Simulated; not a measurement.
# The cost of calculations on CH8AlBN2

CH8AlBN2 (SMILES C[NH][AlH][BH]N) has 13 atoms, and is taken here as neutral and with spin multiplicity 1. A run at the CCSD(T)/def2-TZVPP level (278 basis functions) took 3.3 min, on 4 threads of an Arm Neoverse V2. Every run below took under five minutes.

Neighbour distances include: Al–N 1.78 Å, Al–B 2.14 Å, C–N 1.44 Å, B–N 1.39 Å. Single points, computed with an electronic-structure code. Each run used 4 threads of an Arm Neoverse V2.

| Method | Basis | Energy (hartree) | Correlation energy (hartree) | HOMO–LUMO gap (eV) | Dipole (D) | Wall time | Notes |
| --- | --- | --- | --- | --- | --- | --- | --- |
| LDA | def2-TZVPP (278 functions) | −417.18046 | – | 3.44 | – | 1.4 s |  |
| revPBE-D4 | def2-TZVPP (278 functions) | −419.74240 | – | 3.54 | – | 2.3 s |  |
| B97M-V | def2-TZVPP (278 functions) | −419.76215 | – | 3.88 | – | 11 s |  |
| r²SCAN-D4 | def2-TZVPP (278 functions) | −419.69321 | – | 3.95 | 2.66 | 5.5 s | also forces |
| CAM-B3LYP-D4 | def2-TZVPP (278 functions) | −419.75108 | – | 7.96 | – | 3.7 s |  |
| HSE06-D4 | def2-TZVPP (278 functions) | −419.48489 | – | 4.78 | – | 3.5 s |  |
| PBE0-D4 | def2-TZVPP (278 functions) | −419.50194 | – | 5.56 | – | 3.2 s |  |
| PBE-QIDH | def2-TZVPP (278 functions) | −419.38114 | – | – | – | 6.5 s | 9 frozen orbitals |
| MP2 | def2-QZVPP (538 functions) | −419.00542 | −0.83776 | – | – | 28 s | 9 frozen orbitals |
| RPA@PBE | def2-TZVPP (278 functions) | −419.42992 | −1.33220 | – | – | 8.0 s | 9 frozen orbitals |
| CCSD(T) | def2-TZVPP (278 functions) | −419.01767 | −0.86587 | – | – | 3.3 min | 9 frozen orbitals |

With matching settings and hardware, PBE-QIDH/def2-TZVPP took about 4.7 times as long as LDA/def2-TZVPP, RPA@PBE/def2-TZVPP about 5.7 times and CCSD(T)/def2-TZVPP about 140 times. No ratio to LDA/def2-TZVPP is drawn for r²SCAN-D4/def2-TZVPP or MP2/def2-QZVPP, since the runs differ in settings.

The CCSD(T)/def2-TZVPP run was launched with `dft run in.yaml --threads 4 --pin off --events-out ev --progress --plain --max-ram 10444MiB`.

Times are wall-clock times, each measured once on a host shared with other jobs, which makes it rough. The times of the program are those of a development build of December 2026. Unless noted, its times include a search for a lower state from other starts. The results hold for the settings shown, and need not be converged.
